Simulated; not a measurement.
# The cost of calculations on C6H10N

C6H10N (SMILES C=C1C=[N+](C)CC1) has 17 atoms, and is taken here with a charge of +1 and with spin multiplicity 1. A run at the CCSD(T)/def2-SVP level (148 basis functions) finished in 39 s, on 4 threads of an Arm Neoverse V1. Every run below took under a minute.

Neighbour distances: C–N 1.30 to 1.49 Å, C–C 1.35 to 1.54 Å, C–H 1.09 to 1.10 Å. Single points, computed with an electronic-structure code. Each run used 4 threads of an Arm Neoverse V1.

| Method | Basis | Energy (hartree) | Correlation energy (hartree) | Wall time | Notes |
| --- | --- | --- | --- | --- | --- |
| MP2 | def2-TZVPP (357 functions) | −288.52073 | −1.16908 | 16 s | 7 frozen orbitals |
| CCSD(T) | def2-SVP (148 functions) | −288.10814 | −1.07046 | 39 s | 7 frozen orbitals |

No ratio is drawn from the two times, since the runs differ in settings.

Another geometry was used too. Neighbour distances: C–N 1.29 to 1.45 Å, C–C 1.34 to 1.54 Å, C–H 1.08 to 1.09 Å. Single point, run with an electronic-structure code. Settings: def2-SVP (148 functions); no search from other starts. r²SCAN-D4 took 1.8 s on 4 threads of an Arm Neoverse V1. Result: energy −288.76322 hartree.

The CCSD(T)/def2-SVP run was launched with `dft run input.yaml --threads 4 --pin off --max-ram 7830MiB --events-out events.jsonl --progress --plain --runs-dir runs`.

Each time is the wall time of a single run on a shared host, where other jobs can slow it. The times of the program are those of a development build of December 2026. Unless noted, its times include a search for a lower state from other starts. Results belong to these settings; their convergence is not shown here.
